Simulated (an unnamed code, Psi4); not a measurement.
# Timings for SiN3H7: PBE, CCSD(T) and more

SiN3H7 (SMILES N[SiH](N)N) has 11 atoms, and is taken here as neutral and with spin multiplicity 1. A run at the CCSD(T)/def2-TZVPP level (233 basis functions) took 83 s in the unnamed code, on 4 threads of an Arm Neoverse V1.

Neighbour distances: Si–N 1.71 to 1.72 Å, Si–H 1.49 Å, N–H 1.01 Å. Single points, computed with the unnamed code. Hardware for each run: 4 threads of an Arm Neoverse V1.

| Method | Basis | Energy (hartree) | Correlation energy (hartree) | HOMO–LUMO gap (eV) | Dipole (D) | Wall time | Notes |
| --- | --- | --- | --- | --- | --- | --- | --- |
| LDA | def2-TZVPP (233 functions) | −455.60780 | – | 5.76 | – | 1.0 s |  |
| BLYP-D4 | def2-TZVPP (233 functions) | −458.09984 | – | 5.53 | – | 1.6 s |  |
| B97M-V | def2-TZVPP (233 functions) | −458.04790 | – | 6.28 | – | 6.0 s |  |
| r²SCAN-D4 | def2-TZVPP (233 functions) | −458.03308 | – | 6.76 | 1.13 | 3.7 s | also forces |
| HSE06-D4 | def2-TZVPP (233 functions) | −457.82390 | – | 7.18 | – | 2.3 s |  |
| PBE0-D4 | def2-TZVPP (233 functions) | −457.83978 | – | 7.95 | – | 2.2 s |  |
| r²SCAN0-D4 | def2-TZVPP (233 functions) | −458.00969 | – | 8.67 | – | 3.8 s |  |
| PBE-QIDH | def2-TZVPP (233 functions) | −457.73199 | – | – | – | 3.8 s | 8 frozen orbitals |
| MP2 | def2-QZVPP (451 functions) | −457.39968 | −0.82925 | – | – | 16 s | 8 frozen orbitals |
| RPA@PBE | def2-TZVPP (233 functions) | −457.76215 | −1.25455 | – | – | 4.1 s | 8 frozen orbitals |
| CCSD(T) | def2-TZVPP (233 functions) | −457.38730 | −0.83532 | – | – | 83 s | 8 frozen orbitals |

At the same numerical settings on the same kind of machine, PBE-QIDH/def2-TZVPP took about 3.8 times as long as LDA/def2-TZVPP, RPA@PBE/def2-TZVPP about 4.1 times and CCSD(T)/def2-TZVPP about 83 times. No ratio to LDA/def2-TZVPP is drawn for r²SCAN-D4/def2-TZVPP or MP2/def2-QZVPP, since the runs differ in settings.

Neighbour distances: Si–N 1.71 to 1.72 Å, Si–H 1.49 Å, N–H 1.01 Å. Single points, computed with Psi4 1.11. Settings: density fitting. Each one ran with 2 threads of an AMD EPYC 9R45 (Zen 5).

| Method | Basis | Energy (hartree) | Correlation energy (hartree) | HOMO–LUMO gap (eV) | Dipole (D) | Notes |
| --- | --- | --- | --- | --- | --- | --- |
| PBE-D4 | def2-TZVPP (233 functions) | −457.79757 | – | 5.69 | 1.13 |  |
| r²SCAN-D4 | def2-TZVPP (233 functions) | −458.03318 | – | 6.75 | 1.15 |  |
| ωB97M-V | def2-TZVPP (233 functions) | −458.06126 | – | 11.73 | 1.14 |  |
| MP2 | def2-QZVPP (451 functions) | −457.39932 | −0.82902 | – | – | 8 frozen orbitals; density fitting for correlation |
| CCSD(T) | def2-TZVPP (233 functions) | −457.38785 | −0.83595 | – | – | 8 frozen orbitals; density fitting for correlation |

No ratio to PBE-D4/def2-TZVPP is drawn for the higher levels, since the runs differ in settings.

The CCSD(T)/def2-TZVPP (unnamed code) run was launched with `dft run in.yaml --threads 4 --pin off --events-out ev --progress --plain --max-ram 10444MiB`.

Times are wall-clock times, each measured once on a shared host, where other jobs can slow it. The unnamed code was a development build of December 2026, and later builds may differ in speed. Unless noted, its times include a search for a lower state from other starts. The results hold for the settings shown, and need not be converged.
